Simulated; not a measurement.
# C2H8Si2: results and run times by method

C2H8Si2 (SMILES [SiH3][SiH]1CC1) has 12 atoms, and is taken here as neutral and with spin multiplicity 1. A run at the CCSD(T)/def2-TZVPP level (258 basis functions) finished in 2.5 min, on 4 threads of an Arm Neoverse N1.

Neighbour distances include: Si–Si 2.32 Å, Si–C 1.86 Å, C–C 1.53 Å, Si–H 1.48 to 1.49 Å. Single points, run with an electronic-structure code. Each one ran with 4 threads of an Arm Neoverse N1.

| Method | Basis | Energy (hartree) | Correlation energy (hartree) | HOMO–LUMO gap (eV) | Dipole (D) | Wall time | Notes |
| --- | --- | --- | --- | --- | --- | --- | --- |
| PBE-D4 | def2-TZVPP (258 functions) | −659.60604 | – | 4.78 | 0.36 | 4.5 s | also forces |
| r²SCAN-D4 | def2-TZVPP (258 functions) | −659.91327 | – | 5.19 | 0.34 | 8.0 s | also forces |
| PBE0-D4 | def2-TZVPP (258 functions) | −659.67891 | – | 6.66 | – | 4.7 s |  |
| ωB97M-V | def2-TZVPP (258 functions) | −659.91344 | – | 10.52 | 0.10 | 18 s | also forces |
| ωB97X-V | def2-TZVPP (258 functions) | −659.90188 | – | 10.90 | – | 13 s |  |
| B2PLYP | def2-TZVPP (258 functions) | −659.68942 | – | – | – | 8.5 s | 12 frozen orbitals |
| MP2 | def2-QZVPP (494 functions) | −658.91574 | −0.63512 | – | – | 34 s | 12 frozen orbitals |
| CCSD(T) | def2-TZVPP (258 functions) | −658.93906 | −0.67991 | – | – | 2.5 min | 12 frozen orbitals |

On like hardware and at like settings, r²SCAN-D4/def2-TZVPP took about 1.8 times as long as PBE-D4/def2-TZVPP, and ωB97M-V/def2-TZVPP about 3.9 times. No ratio to PBE-D4/def2-TZVPP is drawn for the other higher levels, since the runs differ in settings.

The CCSD(T)/def2-TZVPP run was launched with `dft run in.yaml --threads 4 --pin off --events-out ev --progress --plain --max-ram 10444MiB`.

Times are wall-clock times, each measured once on a shared host, where other jobs can slow it. The times of the program are those of a development build of December 2026. Unless noted, its times include a search for a lower state from other starts. The results hold for the settings shown, and need not be converged.
